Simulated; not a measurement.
How long does r²SCAN take for Li2CuPO4?

The system is a crystal of composition Li2CuPO4. A run at the r²SCAN level (16 atoms, 5×4×5 k mesh) took 34 s, on 1 thread of an AMD EPYC 9R45 (Zen 5).

Cell: 16 atoms, space group Pm, edges of 5.052, 6.157 and 5.451 Å, angles of 90°, 90.4° and 90°, 10.60 Å³ per atom. Single points with forces, stress, populations and field gradients, run with an electronic-structure code. Settings: a 5×4×5 k mesh; no spin polarisation. Each one ran with 1 thread of an AMD EPYC 9R45 (Zen 5).

Method  Basis        Gap (eV)  Pressure (GPa)  Largest force (eV/Å)  Wall time  Notes
PBE     PAW, 420 eV  1.24      0.4             0.178                 24 s       also fields on a grid
r²SCAN  PAW, 500 eV  1.54      −4.6            0.597                 34 s

No ratio is drawn from the two times, since the runs differ in settings.

The r²SCAN run was launched with:
    dft run input.yaml --threads 1 --pin off --max-ram 3072MiB --backend cpu --events-out ev --progress --plain --runs-dir out

Times are wall-clock times, each measured once on a host shared with other jobs, which makes it rough. The program was a development build of December 2026, and later builds may differ in speed. Gaps are read on the k mesh, which can miss the band edges. The results hold for the settings shown, and need not be converged.
